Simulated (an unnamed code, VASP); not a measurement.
What r²SCAN cost for CaMgH4

The system is a crystal of composition CaMgH4. A relaxation of cell and atoms at the r²SCAN+rVV10 level (6 atoms, 6×6×4 k mesh) finished in 11 min in VASP, with 1 MPI rank on an Intel Xeon.

Starting cell: 6 atoms, space group P4/mmm, edges of 3.549, 3.549 and 5.069 Å, angles of 90°, 10.64 Å³ per atom. Relaxation of cell and atoms, computed with VASP 6.6.1. Settings: plane waves to 660 eV with PAW (Ca_sv, H, Mg); a 6×6×4 k mesh; no spin polarisation. r²SCAN+rVV10 took 11 min with 1 MPI rank on an Intel Xeon. Result: relaxed volume 10.78 Å³/atom, no gap.

The time of r²SCAN+rVV10 includes a first relaxation with PBE, which took 60 s.

Starting cell: 6 atoms, space group P1, edges of 3.547, 3.519 and 5.077 Å, angles of 90.1°, 88.4° and 88.7°, 10.55 Å³ per atom. Relaxation of cell and atoms, computed with the unnamed code. Settings: plane waves to 420 eV with PAW; a 6×6×4 k mesh; no spin polarisation; PBEsol. Result: relaxed volume 11.00 Å³/atom, no gap.

Each step of the r²SCAN+rVV10 run was launched with:
    mpirun -np 1 vasp_std > vasp.out

Times are wall-clock times, each measured once on a host shared with other jobs, which makes it rough. The unnamed code was a development build of December 2026. The results hold for the settings shown, and need not be converged.
